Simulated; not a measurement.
The cost of calculations on CH4BrSi

CH4BrSi (SMILES [CH2][SiH2]Br) has 7 atoms, and is taken here as neutral and with spin multiplicity 2. A run at the CCSD(T)/def2-SVP level (84 basis functions) finished in 12 s, on 2 threads of an Arm Neoverse V1. Every run below took under a minute.

Neighbour distances: Si–Br 2.25 Å, Si–C 1.84 Å, Si–H 1.49 Å, C–H 1.10 Å. Single points, run with an electronic-structure code. Settings: unrestricted. Hardware for each run: 2 threads of an Arm Neoverse V1.

Method   Basis                       Energy (hartree)  Correlation energy (hartree)  Dipole (D)  Wall time  Notes
PBE0     def2-TZVPD (173 functions)  −2903.70124       –                             1.87        8.4 s      also forces
MP2      def2-TZVPP (177 functions)  −2902.12509       −0.53996                      –           4.5 s      15 frozen orbitals
CCSD(T)  def2-SVP (84 functions)     −2901.60836       −0.48896                      –           12 s       15 frozen orbitals

No ratio to PBE0/def2-TZVPD is drawn for MP2/def2-TZVPP or CCSD(T)/def2-SVP, since the runs differ in settings.

Another geometry was used too. Neighbour distances: Si–Br 2.25 Å, Si–C 1.84 Å, Si–H 1.45 to 1.46 Å, C–H 1.08 Å. Single point, run with an electronic-structure code. Settings: def2-SVP (84 functions); unrestricted; no search from other starts. r²SCAN-D4 took 2.6 s on 2 threads of an Arm Neoverse V1. Result: energy −2903.65300 hartree.

The CCSD(T)/def2-SVP run was launched with:
    dft run input.yaml --threads 2 --pin off --max-ram 4350MiB --events-out events.jsonl --progress --plain --runs-dir runs

Times are wall-clock times, each measured once on a shared host, where other jobs can slow it. The times of the program are those of a development build of December 2026. Unless noted, its times include a search for a lower state from other starts. Results belong to these settings; their convergence is not shown here.
